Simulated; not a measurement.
# What PBE and PBE0 cost for InF6

InF6 has 7 atoms, and is taken here with a charge of −3 and with spin multiplicity 3, which need not be its ground state. A run at the PBE0-D4/def2-TZVPD level (296 basis functions) took 4.7 min, on 4 threads of an Intel Xeon at 2.5 GHz. Every run below took under five minutes.

Neighbour distances: In–F 2.20 Å. Single points, run with an electronic-structure code. Settings: def2-TZVPD (296 functions); unrestricted; no search from other starts; core potential. Each one ran with 4 threads of an Intel Xeon at 2.5 GHz.
- PBE-D4 (started from an earlier run): 61 s; energy −788.77136 hartree
- r²SCAN-D4 (started from an earlier run): 1.9 min; energy −789.13239 hartree
- PBE0-D4: 4.7 min; energy −788.69305 hartree

No ratio to PBE-D4 is drawn for r²SCAN-D4 or PBE0-D4, because of different settings or a start from an earlier run. The highest filled level lies above zero in at least one run, where the extra charge is then held only by the finite basis.

The PBE0-D4 run was launched with `dft run in.yaml --threads 4 --pin off --events-out ev --progress --plain --max-ram 4787MiB`.

Times are wall-clock times, each measured once on a shared host, where other jobs can slow it. The times of the program are those of a development build of December 2026. Results belong to these settings; their convergence is not shown here.
